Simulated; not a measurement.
# RbCu4As3: results and run times by method

The system is a crystal of composition RbCu4As3. A run at the r²SCAN level (8 atoms, 12×12×12 k mesh) took 2.0 min, on 1 thread of an Intel Xeon 6975P-C (Granite Rapids). Every run below took under five minutes.

Cell: 8 atoms, space group R-3m, edges of 11.809 Å, angles of 19.7°, 20.49 Å³ per atom. Single points with forces and stress, computed with an electronic-structure code. Settings: a 12×12×12 k mesh; no spin polarisation. Each one ran with 1 thread of an Intel Xeon 6975P-C (Granite Rapids).
- PBE (plane waves to 420 eV with PAW; also bands on a path, DOS, Bader charges, populations and fields on a grid): 4.6 min; no gap, pressure 0.0 GPa, largest force 0.008 eV/Å
- r²SCAN (plane waves to 500 eV with PAW): 2.0 min; no gap, pressure −2.3 GPa, largest force 0.250 eV/Å

No cost ratio is given, since the runs differ in settings.

The r²SCAN run was launched with `dft run input.yaml --threads 1 --pin off --max-ram 2560MiB --backend cpu --events-out ev --progress --plain --runs-dir out`.

Times are wall-clock times, each measured once on a host shared with other jobs, which makes it rough. The program was a development build of December 2026, and later builds may differ in speed. The results hold for the settings shown, and need not be converged.
